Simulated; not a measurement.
# CH5B: results and run times by method

CH5B has 7 atoms, and is taken here as neutral and with spin multiplicity 1. A geometry optimisation at the B3LYP/def2-mTZVP level (53 basis functions) took 13 s, on 1 thread of an Arm Neoverse V1. Every run below took under a minute.

Neighbour distances at the start: C–H 1.09 to 1.10 Å, B–H 1.23 Å. No bond of normal length joins BH and CH4, which come within 2.39 Å. Geometry optimisation, run with an electronic-structure code. Settings: def2-mTZVP (53 functions). B3LYP took 13 s on 1 thread of an Arm Neoverse V1. Result: energy −65.82914 hartree, dipole 1.61 D.

Neighbour distances at the start: C–H 1.09 to 1.10 Å, B–H 1.25 Å. No bond of normal length joins BH and CH4, which come within 2.39 Å. Geometry optimisation, computed with an electronic-structure code. Settings: 6-31G* (40 functions). r²SCAN-D4 took 9.8 s on 1 thread of an Arm Neoverse V2. Result: energy −65.73518 hartree, dipole 1.54 D.

The B3LYP/def2-mTZVP run was launched with `dft run input.yaml --threads 1 --pin off --max-ram 2048MiB --backend cpu --events-out ev --progress --plain --runs-dir out`.

Each time is the wall time of a single run on a host shared with other jobs, which makes it rough. The program was a development build of December 2026, and later builds may differ in speed. Unless noted, its times include a search for a lower state from other starts. Results belong to these settings; their convergence is not shown here.
